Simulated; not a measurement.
The cost of calculations on Si9H12

Si9H12 has 21 atoms, and is taken here as neutral and with spin multiplicity 1. A run at the CCSD(T)/def2-TZVPP level took 49 s, on one NVIDIA H100 GPU and 4 threads of an AMD EPYC 7R13 (Zen 3). Every run below took under a minute.

Neighbour distances: Si–Si 2.21 to 2.36 Å, Si–H 1.49 to 1.51 Å. Single points, computed with an electronic-structure code. Settings: def2-TZVPP. Each run used one NVIDIA H100 GPU and 4 threads of an AMD EPYC 7R13 (Zen 3).

Method     Energy (hartree)  Dipole (D)  Wall time  Notes
LDA        −2602.28227       0.75        5.8 s      also forces
PBE-D4     −2611.44910       0.76        5.6 s      also forces
B97M-V     −2612.10222       0.93        6.0 s      also forces
r²SCAN-D4  −2612.52647       0.83        5.7 s      also forces
B3LYP-D4   −2612.97909       0.88        5.1 s      also forces
PBE0-D4    −2611.69860       0.88        5.4 s      also forces
ωB97M-V    −2612.52071       0.98        7.1 s      also forces
B2PLYP     −2611.62929       –           4.8 s
MP2        −2608.52027       –           4.6 s
CCSD(T)    −2608.71019       –           49 s

No ratio to PBE-D4 is drawn for the higher levels, because of different settings or a GPU on a shared host.

Times are wall-clock times, each measured once on a shared host, where other jobs can slow it. Other jobs may have used the GPU too. The times of the program are those of a development build of December 2026. Unless noted, its times include a search for a lower state from other starts. The results hold for the settings shown, and need not be converged.
